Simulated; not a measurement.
# What HF and r²SCAN cost for BH2OF

BH2OF has 5 atoms, and is taken here as neutral and with spin multiplicity 1. A run at the r²SCAN-D4/def2-SVP level (52 basis functions) took 0.48 s, on 1 thread of an Intel Xeon 6975P-C (Granite Rapids). Every run below took under ten seconds.

Neighbour distances: O–F 1.40 Å, B–F 1.58 Å, B–O 1.44 Å, B–H 1.17 Å. Single points, computed with an electronic-structure code. Hardware for each run: 1 thread of an Intel Xeon 6975P-C (Granite Rapids).

| Method | Basis | Energy (hartree) | HOMO–LUMO gap (eV) | Wall time | Notes |
| --- | --- | --- | --- | --- | --- |
| r²SCAN-D4 | def2-SVP (52 functions) | −200.71436 | 4.16 | 0.48 s | no search from other starts |
| HF | STO-3G (17 functions) | −197.36157 | – | 0.06 s |  |

No cost ratio is given, since the runs differ in settings.

The r²SCAN-D4/def2-SVP run was launched with `dft run input.yaml --threads 1 --pin off --max-ram 2610MiB --events-out events.jsonl --progress --plain --runs-dir runs`.

Times are wall-clock times, each measured once on a shared host, where other jobs can slow it. The program was a development build of December 2026, and later builds may differ in speed. Unless noted, its times include a search for a lower state from other starts. The results hold for the settings shown, and need not be converged.
